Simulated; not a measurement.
# C2H4BFS: results and run times by method

C2H4BFS (SMILES CC1SB1F) has 9 atoms, and is taken here as neutral and with spin multiplicity 1. A run at the CCSD(T)/def2-TZVPP level (222 basis functions) took 2.6 min, on 2 threads of an Arm Neoverse V1. Every run below took under five minutes.

Neighbour distances include: C–S 1.92 Å, B–S 1.74 Å, B–F 1.31 Å, C–C 1.50 Å. Single points, computed with an electronic-structure code. Hardware for each run: 2 threads of an Arm Neoverse V1.

| Method | Basis | Energy (hartree) | Correlation energy (hartree) | HOMO–LUMO gap (eV) | Dipole (D) | Wall time | Notes |
| --- | --- | --- | --- | --- | --- | --- | --- |
| LDA | def2-TZVPP (222 functions) | −598.63994 | – | 4.89 | – | 1.8 s |  |
| revPBE-D4 | def2-TZVPP (222 functions) | −601.54161 | – | 5.07 | – | 2.9 s |  |
| B97M-V | def2-TZVPP (222 functions) | −601.53733 | – | 5.71 | – | 15 s |  |
| r²SCAN-D4 | def2-TZVPP (222 functions) | −601.52578 | – | 5.59 | 1.73 | 7.0 s | also forces |
| HSE06-D4 | def2-TZVPP (222 functions) | −601.27884 | – | 6.39 | – | 4.5 s |  |
| PBE0-D4 | def2-TZVPP (222 functions) | −601.29698 | – | 7.17 | – | 3.9 s |  |
| ωB97X-V | def2-TZVPP (222 functions) | −601.53130 | – | 11.71 | – | 12 s |  |
| B2PLYP | def2-TZVPP (222 functions) | −601.37781 | – | – | – | 8.5 s | 9 frozen orbitals |
| MP2 | def2-QZVPP (418 functions) | −600.80530 | −0.92096 | – | – | 29 s | 9 frozen orbitals |
| RPA@PBE | def2-TZVPP (222 functions) | −601.18339 | −1.37361 | – | – | 7.5 s | 9 frozen orbitals |
| CCSD(T) | def2-TZVPP (222 functions) | −600.78948 | −0.92513 | – | – | 2.6 min | 9 frozen orbitals |

On like hardware and at like settings, B2PLYP/def2-TZVPP took about 4.7 times as long as LDA/def2-TZVPP, RPA@PBE/def2-TZVPP about 4.2 times and CCSD(T)/def2-TZVPP about 86 times. No ratio to LDA/def2-TZVPP is drawn for r²SCAN-D4/def2-TZVPP or MP2/def2-QZVPP, since the runs differ in settings.

The CCSD(T)/def2-TZVPP run was launched with `dft run in.yaml --threads 2 --pin off --events-out ev --progress --plain --max-ram 4352MiB`.

Each time is the wall time of a single run on a shared host, where other jobs can slow it. The times of the program are those of a development build of December 2026. Unless noted, its times include a search for a lower state from other starts. The results hold for the settings shown, and need not be converged.
